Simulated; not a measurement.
# Timings for C2H7NSn: BLYP, CCSD(T) and more

C2H7NSn has 11 atoms, and is taken here as neutral and with spin multiplicity 1. A run at the CCSD(T)/def2-TZVPP level (241 basis functions) took 1.7 min, on 4 threads of a virtual AMD Turin. Every run below took under five minutes.

Neighbour distances: Sn–C 2.63 Å, C–N 1.28 to 1.44 Å, Sn–H 1.76 Å, C–H 1.09 to 1.10 Å. Single points, run with an electronic-structure code. Settings: core potential. Each one ran with 4 threads of a virtual AMD Turin.

| Method | Basis | Energy (hartree) | Correlation energy (hartree) | HOMO–LUMO gap (eV) | Dipole (D) | Wall time | Notes |
| --- | --- | --- | --- | --- | --- | --- | --- |
| BLYP-D4 | def2-TZVPP (241 functions) | −349.36816 | – | 2.48 | – | 1.9 s |  |
| revPBE-D4 | def2-TZVPP (241 functions) | −349.49513 | – | 2.50 | – | 2.1 s |  |
| B97M-V | def2-TZVPP (241 functions) | −349.45425 | – | 2.72 | – | 6.0 s |  |
| r²SCAN-D4 | def2-TZVPP (241 functions) | −349.45878 | – | 2.79 | 2.47 | 3.3 s | also forces |
| HSE06-D4 | def2-TZVPP (241 functions) | −349.29448 | – | 3.43 | – | 2.9 s |  |
| LC-ωPBE | def2-TZVPP (241 functions) | −349.39627 | – | 8.58 | – | 3.3 s |  |
| PBE0-D4 | def2-TZVPP (241 functions) | −349.30450 | – | 4.18 | – | 2.7 s |  |
| PBE-QIDH | def2-TZVPP (241 functions) | −349.07663 | – | – | – | 4.5 s | 7 frozen orbitals |
| MP2 | def2-QZVPP (463 functions) | −348.72325 | −1.12782 | – | – | 20 s | 7 frozen orbitals |
| RPA@PBE | def2-TZVPP (241 functions) | −348.92746 | −1.39667 | – | – | 5.5 s | 7 frozen orbitals |
| CCSD(T) | def2-TZVPP (241 functions) | −348.53166 | −0.94434 | – | – | 1.7 min | 7 frozen orbitals |

With matching settings and hardware, PBE-QIDH/def2-TZVPP took about 2.4 times as long as BLYP-D4/def2-TZVPP, RPA@PBE/def2-TZVPP about 2.9 times and CCSD(T)/def2-TZVPP about 52 times. No ratio to BLYP-D4/def2-TZVPP is drawn for r²SCAN-D4/def2-TZVPP or MP2/def2-QZVPP, since the runs differ in settings.

Times are wall-clock times, each measured once on a host shared with other jobs, which makes it rough. The program was a development build of December 2026, and later builds may differ in speed. Unless noted, its times include a search for a lower state from other starts. Results belong to these settings; their convergence is not shown here.
